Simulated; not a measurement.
Sr4O4 at 9 levels of theory: results, times and hardware

Sr4O4 has 8 atoms, and is taken here as neutral and with spin multiplicity 1. A run at the CCSD(T)/def2-SVP level (148 basis functions) finished in 2.4 min, on 4 threads of an Arm Neoverse V1, building on an earlier run. Every run below took under five minutes.

Neighbour distances: Sr–Sr 3.01 to 4.10 Å, Sr–O 2.19 to 2.41 Å. Single points, run with an electronic-structure code. Settings: no search from other starts. Each one ran with 4 threads of an Arm Neoverse V1.

Method      Basis                      Energy (hartree)  Correlation energy (hartree)  HOMO–LUMO gap (eV)  Dipole (D)  Wall time  Notes
PBE-D4      def2-TZVP (256 functions)  −423.90629        –                             0.88                7.46        6.5 s      core potential; started from an earlier run; also forces
r²SCAN-D4   def2-TZVP (256 functions)  −424.11189        –                             1.24                –           12 s       core potential; started from an earlier run
HF          STO-3G (108 functions)     −12691.42565      –                             5.53                –           3.0 s
PBE0-D4     def2-TZVP (256 functions)  −423.82829        –                             2.36                –           9.5 s      core potential; started from an earlier run
r²SCAN0-D4  def2-TZVP (256 functions)  −423.94920        –                             2.64                –           14 s       core potential; started from an earlier run
ωB97M-V     def2-TZVP (256 functions)  −423.84203        –                             5.17                –           27 s       core potential; started from an earlier run
MP2         def2-TZVP (256 functions)  −422.93102        −1.73456                      –                   –           8.0 s      4 frozen orbitals; core potential; started from an earlier run
RPA@PBE     def2-TZVP (256 functions)  −423.58530        −2.52053                      –                   –           16 s       4 frozen orbitals; core potential; started from an earlier run
CCSD(T)     def2-SVP (148 functions)   −422.01529        −1.21726                      –                   –           2.4 min    4 frozen orbitals; core potential; started from an earlier run

No ratio to PBE-D4/def2-TZVP is drawn for the higher levels, since the runs differ in settings.

The CCSD(T)/def2-SVP run was launched with:
    dft run in.yaml --threads 4 --pin off --events-out ev --progress --plain --max-ram 4787MiB

Times are wall-clock times, each measured once on a host shared with other jobs, which makes it rough. The times of the program are those of a development build of December 2026. The results hold for the settings shown, and need not be converged.
